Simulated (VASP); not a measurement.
# How long does r²SCAN take for RbSe3I?

The system is a crystal of composition RbSe3I. A run at the r²SCAN level (5 atoms, 5×5×5 k mesh) finished in 60 s in VASP, with 1 MPI rank on an Intel Xeon 6975P-C (Granite Rapids).

Cell: 5 atoms, space group Pm-3m, edges of 5.340 Å, angles of 90°, 30.45 Å³ per atom. Single point, run with VASP 6.6.1. Settings: plane waves to 500 eV with PAW (I, Rb_sv, Se); a 3×3×3 k mesh; no spin polarisation. LDA took 16 s with 1 MPI rank on an AMD EPYC 9R14 (Zen 4). Result: gap 0.36 eV, pressure 0.0 GPa.

Another cell: 5 atoms, space group Pm-3m, edges of 5.083 Å, angles of 90°, 26.26 Å³ per atom. Single point, computed with VASP 6.6.1. Settings: plane waves to 550 eV with PAW (I, Rb_sv, Se); a 5×5×5 k mesh; no spin polarisation. r²SCAN took 60 s with 1 MPI rank on an Intel Xeon 6975P-C (Granite Rapids). Result: gap 0.10 eV, pressure 13.2 GPa.

The time of r²SCAN includes a first step with PBE, which took 16 s.

Each step of the r²SCAN run was launched with `mpirun -np 1 vasp_std > vasp.out`.

Each time is the wall time of a single run on a host shared with other jobs, which makes it rough. Gaps are read on the k mesh, which can miss the band edges. Results belong to these settings; their convergence is not shown here.
